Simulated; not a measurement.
# How long does CCSD(T) take for COTi?

COTi has 3 atoms, and is taken here as neutral and with spin multiplicity 5, which need not be its ground state. A run at the CCSD(T)/6-31G* level (66 basis functions) took 11 s, on 1 thread of an Arm Neoverse V2.

Neighbour distances: Ti–C 2.02 Å, C–O 1.15 Å. Single points, computed with an electronic-structure code.

| Method | Basis | Energy (hartree) | Correlation energy (hartree) | Dipole (D) | Wall time | Hardware | Notes |
| --- | --- | --- | --- | --- | --- | --- | --- |
| LDA | def2-TZVPP (126 functions) | −959.82893 | – | – | 18 s | 1 × NVIDIA H100 + 2 threads, AMD EPYC 7R13 (Zen 3) | unrestricted |
| PBE | def2-TZVPP (126 functions) | −962.41242 | – | – | 21 s | 1 × NVIDIA H100 + 2 threads, AMD EPYC 7R13 (Zen 3) | unrestricted |
| r²SCAN | def2-SVP (59 functions) | −962.41907 | – | 2.76 | 12 s | 1 thread, Arm Neoverse V2 | unrestricted; also forces |
| HF | def2-TZVPP (126 functions) | −961.16876 | – | – | 27 s | 1 thread, AMD EPYC 7R13 (Zen 3) | unrestricted |
| B3LYP | def2-TZVPP (126 functions) | −962.76753 | – | – | 8.0 s | 1 × NVIDIA H100 + 2 threads, AMD EPYC 7R13 (Zen 3) | unrestricted |
| PBE0 | def2-SVP (59 functions) | −962.17513 | – | 2.55 | 4.1 s | 1 thread, Arm Neoverse V2 | unrestricted; also forces |
| ωB97M-V | def2-TZVPP (126 functions) | −962.65674 | – | 2.02 | 25 s | 1 × NVIDIA H100 + 2 threads, AMD EPYC 7R13 (Zen 3) | unrestricted; also forces |
| B2PLYP | def2-TZVPP (126 functions) | −962.41453 | – | – | 24 s | 1 × NVIDIA H100 + 2 threads, AMD EPYC 7R13 (Zen 3) | 11 frozen orbitals; unrestricted |
| MP2 | def2-SVP (59 functions) | −964.98678 | −0.32137 | – | 12 s | 1 thread, Arm Neoverse V2 | 11 frozen orbitals; restricted open-shell; scalar-relativistic; also forces |
| RPA@PBE | def2-TZVPP (126 functions) | −961.82880 | −0.73282 | – | 14 s | 1 × NVIDIA H100 + 2 threads, AMD EPYC 7R13 (Zen 3) | 11 frozen orbitals; unrestricted |
| SC-NEVPT2(12,11) | def2-SVP (59 functions) | −961.20918 | – | – | 58 s | 1 thread, Arm Neoverse V2 | frozen core; restricted open-shell |
| CCSD(T) | 6-31G* (66 functions) | −961.39323 | −0.35140 | – | 11 s | 1 thread, Arm Neoverse V2 | 11 frozen orbitals; restricted open-shell |
| CCSDT(Q) | STO-3G (28 functions) | −950.96327 | −0.16459 | – | 17 s | 1 thread, Arm Neoverse V2 | 11 frozen orbitals; restricted open-shell |

No ratio to PBE/def2-TZVPP is drawn for the higher levels, because of different hardware or settings or searches for a lower state. The T1 diagnostic reaches 0.059, so coupled cluster is less dependable here than usual. A busy host probably lengthened the runs of LDA/def2-TZVPP, B3LYP/def2-TZVPP and RPA@PBE/def2-TZVPP.

The CCSD(T)/6-31G* run was launched with `dft run in.yaml --threads 1 --pin off --events-out ev --progress --plain --max-ram 2393MiB`.

Each time is the wall time of a single run on a host shared with other jobs, which makes it rough. Other jobs may have used the GPU too. The program was a development build of December 2026, and later builds may differ in speed. Unless noted, its times include a search for a lower state from other starts. Results belong to these settings; their convergence is not shown here.
